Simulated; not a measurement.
# BeB31N32: results and run times by method

The system is a supercell of composition BeB31N32 with a charge of +1 per cell. A run at the HSE06 level (64 atoms, 1×1×1 shifted k mesh) took 9.2 s, on one NVIDIA GB200 GPU and 8 threads of an Arm Neoverse V2. Every run below took under ten seconds.

Cell: 64 atoms, edges of 7.212 Å, angles of 90°, 5.86 Å³ per atom. Single point with forces, populations and analysis of states, computed with an electronic-structure code. Settings: plane waves to 420 eV with PAW; a 1×1×1 shifted k mesh; spin-polarised; symmetry off. HSE06 took 9.2 s on one NVIDIA GB200 GPU and 8 threads of an Arm Neoverse V2. Result: gap 0.77 eV, largest force 0.349 eV/Å, net moment 2.00 μB.

At one k point in this cell, the results of HSE06 may be off.

Starting cell: 64 atoms, edges of 7.212 Å, angles of 90°, 5.86 Å³ per atom. Its atoms' positions may differ from those above. Relaxation of the atoms, computed with an electronic-structure code. Further output: populations. Settings: plane waves to 420 eV with PAW; a 1×1×1 shifted k mesh; spin-polarised; symmetry off. PBEsol took 4.3 s on one NVIDIA GB200 GPU and 8 threads of an Arm Neoverse V2. Result: gap 0.16 eV, net moment 2.00 μB.

The HSE06 run was launched with `dft run in.yaml --threads 8 --pin off --max-ram 118750MiB --runs-dir r --events-out ev --progress --plain --backend cuda --devices 0, --max-vram 170GiB`.

Each time is the wall time of a single run on a host shared with other jobs, which makes it rough. Other jobs may have used the GPU too. The program was a development build of December 2026, and later builds may differ in speed. With spin, its times can include a search for a lower state. Gaps lie between the cell's highest filled and lowest empty level on the k mesh. The 1×1×1 mesh is coarse, and a denser one would cost more. Results belong to these settings; their convergence is not shown here.
